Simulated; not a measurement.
# The cost of calculations on GaSiHOF

GaSiHOF (SMILES [F][Ga].[O][SiH]) has 5 atoms, and is taken here as neutral and with spin multiplicity 2. A run at the r²SCAN-D4/def2-SVP level (83 basis functions) took 5.1 s, on 1 thread of an Intel Xeon Platinum 8259CL (Cascade Lake).

Neighbour distances: Ga–F 1.92 Å, Si–O 1.52 Å, Si–H 1.47 Å. No bond of normal length joins GaF and SiHO, which come within 2.38 Å. Single points, computed with an electronic-structure code. Settings: unrestricted. Each one ran with 1 thread of an Intel Xeon Platinum 8259CL (Cascade Lake).
- r²SCAN-D4 (def2-SVP, 83 functions; no search from other starts): 5.1 s; energy −2389.44379 hartree
- HF (STO-3G, 38 functions): 22 s; energy −2358.94212 hartree

No cost ratio is given, since the runs differ in settings. ⟨S²⟩ of the unrestricted determinant reaches 1.81, against 0.75 for a pure spin state.

The r²SCAN-D4/def2-SVP run was launched with `dft run input.yaml --threads 1 --pin off --max-ram 2610MiB --events-out events.jsonl --progress --plain --runs-dir runs`.

Each time is the wall time of a single run on a host shared with other jobs, which makes it rough. The times of the program are those of a development build of December 2026. Unless noted, its times include a search for a lower state from other starts. The results hold for the settings shown, and need not be converged.
